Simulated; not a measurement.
# CH6CuSbSi at 2 levels of theory: results, times and hardware

CH6CuSbSi has 10 atoms, and is taken here as neutral and with spin multiplicity 1. A run at the r²SCAN-D4/def2-SVP level (119 basis functions) took 5.4 s, on 2 threads of an Intel Xeon at 2.5 GHz (Skylake/Cascade Lake).

Neighbour distances include: Cu–Sb 2.71 Å, Si–Sb 2.99 Å, C–Sb 2.23 Å, Cu–Si 2.40 Å. Single points, run with an electronic-structure code. Each one ran with 2 threads of an Intel Xeon at 2.5 GHz (Skylake/Cascade Lake).

| Method | Basis | Energy (hartree) | Wall time | Notes |
| --- | --- | --- | --- | --- |
| r²SCAN-D4 | def2-SVP (119 functions) | −2211.62395 | 5.4 s | no search from other starts; core potential |
| HF | STO-3G (65 functions) | −8198.20073 | 25 s |  |

No ratio is drawn from the two times, since the runs differ in settings.

The r²SCAN-D4/def2-SVP run was launched with `dft run input.yaml --threads 2 --pin off --max-ram 4350MiB --events-out events.jsonl --progress --plain --runs-dir runs`.

Times are wall-clock times, each measured once on a host shared with other jobs, which makes it rough. The times of the program are those of a development build of December 2026. Unless noted, its times include a search for a lower state from other starts. The results hold for the settings shown, and need not be converged.
